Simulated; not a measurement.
# Timings for AlH3SClF: r²SCAN and B3LYP

AlH3SClF has 7 atoms, and is taken here as neutral and with spin multiplicity 1. A geometry optimisation at the B3LYP/def2-SVP level (83 basis functions) needed 41 s, on 1 thread of an Arm Neoverse V2. Every run below took under five minutes.

Neighbour distances at the start: Al–Cl 2.10 Å, Al–F 1.66 Å, S–H 1.36 to 1.38 Å, Al–H 1.56 Å. No bond of normal length joins AlHClF and H2S, which come within 1.87 Å. Geometry optimisation, computed with an electronic-structure code. Settings: def2-SVP (83 functions). B3LYP took 41 s on 1 thread of an Arm Neoverse V2. Result: energy −1202.24706 hartree, dipole 4.82 D.

Neighbour distances at the start: Al–Cl 2.09 Å, Al–F 1.68 Å, S–H 1.35 to 1.38 Å, Al–H 1.57 Å. No bond of normal length joins AlHClF and H2S, which come within 2.12 Å. Geometry optimisation, computed with an electronic-structure code. Settings: def2-SVP (83 functions). r²SCAN-D4 took 1.8 min on 2 threads of an AMD EPYC 7R43 (Zen 3). Result: energy −1202.07630 hartree, dipole 3.90 D.

The B3LYP run was launched with `dft run input.yaml --threads 1 --pin off --max-ram 2048MiB --backend cpu --events-out ev --progress --plain --runs-dir out`.

Each time is the wall time of a single run on a shared host, where other jobs can slow it. The times of the program are those of a development build of December 2026. Unless noted, its times include a search for a lower state from other starts. The results hold for the settings shown, and need not be converged.
